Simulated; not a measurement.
# The cost of calculations on Sc3TiAl8

The system is a crystal of composition Sc3TiAl8. A relaxation of cell and atoms at the r²SCAN level (12 atoms, 6×6×6 k mesh) finished in 5.3 min, on 2 threads of a virtual AMD Turin (Zen 5). Every run below took under ten minutes.

Starting cell: 12 atoms, space group Cm, edges of 5.790, 5.790 and 6.563 Å, angles of 102.6°, 102.6° and 90.5°, 17.43 Å³ per atom. Relaxation of cell and atoms, computed with an electronic-structure code. Settings: plane waves to 500 eV with PAW; a 6×6×6 k mesh; no spin polarisation. r²SCAN took 5.3 min on 2 threads of a virtual AMD Turin (Zen 5). Result: relaxed volume 17.39 Å³/atom, no gap.

Starting cell: 12 atoms, space group Cm, edges of 5.762, 5.762 and 6.536 Å, angles of 102.6°, 102.6° and 90.5°, 17.19 Å³ per atom. Relaxation of cell and atoms, computed with an electronic-structure code. Further output: fields on a grid. Settings: plane waves to 420 eV with PAW; a 6×6×6 k mesh; no spin polarisation. PBEsol took 54 s on 2 threads of an AMD EPYC 9R45 (Zen 5). Result: relaxed volume 17.17 Å³/atom, no gap.

The r²SCAN run was launched with `dft run input.yaml --threads 2 --pin off --max-ram 5120MiB --backend cpu --events-out ev --progress --plain --runs-dir out`.

Each time is the wall time of a single run on a host shared with other jobs, which makes it rough. The program was a development build of December 2026, and later builds may differ in speed. The results hold for the settings shown, and need not be converged.
